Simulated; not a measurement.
# The cost of calculations on C5H5NSSe

C5H5NSSe (SMILES CC(=S)c1cnc[se]1) has 13 atoms, and is taken here as neutral and with spin multiplicity 1. A run at the CCSD(T)/def2-SVP level (159 basis functions) finished in 51 s, on 4 threads of an Arm Neoverse V2. Every run below took under a minute.

Neighbour distances include: C–Se 1.88 to 1.89 Å, C–S 1.65 Å, C–N 1.30 to 1.36 Å, C–C 1.39 to 1.51 Å. Single points, run with an electronic-structure code. Each run used 4 threads of an Arm Neoverse V2.
- MP2 (def2-TZVPP, 346 functions; 20 frozen orbitals): 18 s; energy −3045.57819 hartree, correlation energy −1.44701 hartree
- CCSD(T) (def2-SVP, 159 functions; 20 frozen orbitals): 51 s; energy −3044.70107 hartree, correlation energy −1.28227 hartree

No cost ratio is given, since the runs differ in settings.

Another geometry was used too. Neighbour distances include: C–Se 1.87 to 1.88 Å, C–S 1.64 Å, C–N 1.29 to 1.34 Å, C–C 1.38 to 1.49 Å. Single point, run with an electronic-structure code. Settings: def2-SVP (159 functions); no search from other starts. r²SCAN-D4 took 2.4 s on 4 threads of an Arm Neoverse V2. Result: energy −3047.24555 hartree.

The CCSD(T)/def2-SVP run was launched with `dft run input.yaml --threads 4 --pin off --max-ram 7830MiB --events-out events.jsonl --progress --plain --runs-dir runs`.

Times are wall-clock times, each measured once on a shared host, where other jobs can slow it. The times of the program are those of a development build of December 2026. Unless noted, its times include a search for a lower state from other starts. Results belong to these settings; their convergence is not shown here.
